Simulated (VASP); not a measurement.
# PaPb2: results and run times by method

The system is a crystal of composition PaPb2. A run at the r²SCAN level (3 atoms, 8×8×12 k mesh) needed 47 min in VASP, with 1 MPI rank on an Intel Xeon.

Cell: 3 atoms, space group P6/mmm, edges of 5.573, 5.573 and 3.190 Å, angles of 90°, 90° and 120°, 28.59 Å³ per atom. Single points with forces, stress and populations, run with VASP 6.6.1. Settings: an 8×8×12 k mesh; spin-polarised.
- LDA (plane waves to 500 eV with PAW (Pa, Pb_d); also fields on a grid): 10 min with 1 MPI rank on an Intel Xeon; no gap, pressure −5.4 GPa, net moment 1.06 μB
- PBE (plane waves to 500 eV with PAW (Pa, Pb_d)): 6.1 min with 1 MPI rank on an AMD EPYC (Zen 5); no gap, pressure 0.0 GPa, net moment 1.37 μB
- r²SCAN (plane waves to 800 eV with PAW (Pa, Pb_d); also fields on a grid): 47 min with 1 MPI rank on an Intel Xeon; no gap, pressure −0.3 GPa, net moment 1.75 μB

No ratio to PBE is drawn for r²SCAN, since the runs differ in hardware and settings. The time of r²SCAN includes a first step with PBE, which took 11 min.

Each step of the r²SCAN run was launched with `mpirun -np 1 vasp_std > vasp.out`.

Each time is the wall time of a single run on a shared host, where other jobs can slow it. Results belong to these settings; their convergence is not shown here.
